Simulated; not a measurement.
# LiHf31O63: results and run times by method

The system is a supercell of composition LiHf31O63 with a charge of −1 per cell. A run at the HSE06 level (95 atoms, 1×1×1 k mesh) needed 23 s, on one NVIDIA H100 GPU and 4 threads of an AMD EPYC 7R13 (Zen 3), building on an earlier run. Every run below took under a minute.

Cell: 95 atoms, edges of 10.323, 10.425 and 10.705 Å, angles of 90°, 99.7° and 90°, 11.96 Å³ per atom. Single points with forces, computed with an electronic-structure code. Settings: a 1×1×1 k mesh; no spin polarisation. Hardware for each run: one NVIDIA H100 GPU and 4 threads of an AMD EPYC 7R13 (Zen 3).

| Method | Basis | Gap (eV) | Largest force (eV/Å) | Wall time | Notes |
| --- | --- | --- | --- | --- | --- |
| PBE | PAW (an earlier set), 420 eV | 3.83 | 0.007 | 3.7 s | started from an earlier run |
| r²SCAN | PAW (an earlier set), 500 eV | 4.22 | 0.275 | 8.4 s |  |
| HSE06 | PAW (an earlier set), 420 eV | 5.32 | 0.345 | 23 s | started from an earlier run; also populations and analysis of states |

No ratio to PBE is drawn for r²SCAN or HSE06, since the runs differ in settings. The gap is 1.49 eV wider with HSE06 than with PBE.

Each time is the wall time of a single run on a shared host, where other jobs can slow it. Other jobs may have used the GPU too. The times of the program are those of a development build of December 2026. Gaps lie between the cell's highest filled and lowest empty level on the k mesh. The results hold for the settings shown, and need not be converged.
